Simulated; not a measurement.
# NaHf7O15: results and run times by method

The system is a supercell of composition NaHf7O15. A run at the HSE06 level (23 atoms, 1×1×1 shifted k mesh) needed 39 s, on 8 threads of an Intel Xeon 6975P-C (Granite Rapids), building on an earlier run.

Cell: 23 atoms, edges of 7.471, 6.784 and 7.336 Å, angles of 63.8°, 65.7° and 61.7°, 12.35 Å³ per atom. Single points with forces, run with an electronic-structure code. Settings: a 1×1×1 shifted k mesh; spin-polarised; total moment held. Each run used 8 threads of an Intel Xeon 6975P-C (Granite Rapids).
- PBE (plane waves to 550 eV with PAW (an earlier set)): 3.8 s; gap 0.23 eV, largest force 0.026 eV/Å, net moment 1.00 μB
- r²SCAN (plane waves to 500 eV with PAW (an earlier set)): 6.6 s; gap 0.30 eV, largest force 0.227 eV/Å, net moment 1.00 μB
- HSE06 (plane waves to 420 eV with PAW (an earlier set); started from an earlier run; also populations, field gradients and analysis of states): 39 s; gap 1.11 eV, largest force 0.831 eV/Å, net moment 1.00 μB

No ratio to PBE is drawn for r²SCAN or HSE06, since the runs differ in settings. At one k point in this cell, the results of HSE06 may be off.

The HSE06 run was launched with `dft run input.yaml --threads 8 --pin off --max-ram 18841MiB --backend cpu --events-out ev --progress --plain --runs-dir out`.

Times are wall-clock times, each measured once on a host shared with other jobs, which makes it rough. The program was a development build of December 2026, and later builds may differ in speed. With spin, its times can include a search for a lower state. Gaps lie between the cell's highest filled and lowest empty level on the k mesh. The 1×1×1 mesh is coarse, and a denser one would cost more. Results belong to these settings; their convergence is not shown here.
